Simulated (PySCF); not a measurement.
# What PBE0 and B3LYP cost for C3H7OP

C3H7OP (SMILES CC1C[PH]1=O) has 12 atoms, and is taken here as neutral and with spin multiplicity 1. An NMR calculation at the B3LYP/def2-SVPD level (163 basis functions) needed 14 s in PySCF, on 1 thread of an Arm Neoverse V2. Every run below took under a minute.

Neighbour distances include: P–O 1.46 Å, C–P 1.80 to 1.81 Å, C–C 1.50 to 1.56 Å, P–H 1.38 Å. NMR calculations with field gradients, run with PySCF 2.14.0 (with in-house routines). Settings: density fitting. Each one ran with 1 thread of an Arm Neoverse V2.

| Method | Basis | Mean C shielding (ppm) | Mean H shielding (ppm) | HOMO–LUMO gap (eV) | Wall time | Notes |
| --- | --- | --- | --- | --- | --- | --- |
| B3LYP | def2-SVPD (163 functions) | 176.7 | 29.80 | 7.15 | 14 s | also fields on a grid |
| PBE0 | pcSseg-1 (127 functions) | 172.0 | 29.62 | 8.04 | 11 s | also fields on a grid |
| ωB97X-D | IGLO-II (165 functions) | 173.5 | 29.89 | 11.80 | 14 s | continuum solvent, acetonitrile |

No ratio to B3LYP/def2-SVPD is drawn for PBE0/pcSseg-1 or ωB97X-D/IGLO-II, since the runs differ in settings.

Each time is the wall time of a single run on a shared host, where other jobs can slow it. The results hold for the settings shown, and need not be converged.
